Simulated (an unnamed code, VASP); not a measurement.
# What r²SCAN cost for Bi2S2O

The system is a crystal of composition Bi2S2O. A relaxation of cell and atoms at the r²SCAN+rVV10 level (5 atoms, 8×8×8 k mesh) needed 2.8 min in the unnamed code, on 2 threads of an Intel Xeon Platinum 8259CL (Cascade Lake).

Starting cell: 5 atoms, space group Immm, edges of 5.574 Å, angles of 142°, 84.8° and 107.7°, 19.67 Å³ per atom. Relaxation of cell and atoms, computed with the unnamed code. Settings: plane waves to 500 eV with PAW; an 8×8×8 k mesh; no spin polarisation. r²SCAN+rVV10 took 2.8 min on 2 threads of an Intel Xeon Platinum 8259CL (Cascade Lake). Result: relaxed volume 19.89 Å³/atom, gap 0.18 eV.

Another cell: 10 atoms, edges of 6.095, 11.320 and 5.659 Å, angles of 141.8°, 83.8° and 108°, 22.34 Å³ per atom. Single point with forces and stress, computed with VASP 6.6.1. Settings: plane waves to 600 eV with PAW (Bi_d, O, S); a 6×6×6 k mesh; no spin polarisation; PBEsol. Result: gap 0.69 eV, pressure 0.1 GPa, largest force 0.050 eV/Å.

The r²SCAN+rVV10 run was launched with `dft run input.yaml --threads 2 --pin off --max-ram 2211MiB --backend cpu --events-out ev --progress --plain --runs-dir out`.

Times are wall-clock times, each measured once on a shared host, where other jobs can slow it. The times of the unnamed code are those of a development build of December 2026. Gaps are read on the k mesh, which can miss the band edges. The results hold for the settings shown, and need not be converged.
